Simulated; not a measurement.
# How long does CCSD(T) take for InNH2F?

InNH2F has 5 atoms, and is taken here as neutral and with spin multiplicity 2. A run at the CCSD(T)/def2-SVP level (64 basis functions) took 9.3 s, on 1 thread of an Arm Neoverse V2. Every run below took under a minute.

Neighbour distances: In–F 1.98 Å, In–N 2.13 Å, N–H 1.03 Å. Single points, run with an electronic-structure code. Settings: def2-SVP (64 functions); unrestricted; core potential. Hardware for each run: 1 thread of an Arm Neoverse V2.

| Method | Energy (hartree) | Correlation energy (hartree) | Wall time | Notes |
| --- | --- | --- | --- | --- |
| BLYP | −345.74810 | – | 1.9 s |  |
| PBE | −345.65622 | – | 2.0 s |  |
| r²SCAN | −345.81123 | – | 3.9 s |  |
| HF | −344.14262 | – | 1.2 s |  |
| B3LYP | −345.87956 | – | 2.4 s |  |
| PBE0-D4 | −345.65307 | – | 2.5 s |  |
| ωB97M-V | −345.70367 | – | 12 s |  |
| B2PLYP | −345.40642 | – | 3.6 s | 6 frozen orbitals |
| MP2 | −344.57474 | −0.43212 | 1.2 s | 6 frozen orbitals |
| RPA@PBE | −344.78335 | −0.69280 | 3.3 s | 6 frozen orbitals |
| CCSD(T) | −344.60483 | −0.46221 | 9.3 s | 6 frozen orbitals |

No ratio to PBE is drawn for the higher levels, because of different settings or searches for a lower state. MP2 gives 93 % of the correlation energy of CCSD(T).

The CCSD(T) run was launched with `dft run input.yaml --threads 1 --pin off --max-ram 3480MiB --events-out events.jsonl --progress --plain --runs-dir runs`.

Times are wall-clock times, each measured once on a host shared with other jobs, which makes it rough. The program was a development build of December 2026, and later builds may differ in speed. Unless noted, its times include a search for a lower state from other starts. Results belong to these settings; their convergence is not shown here.
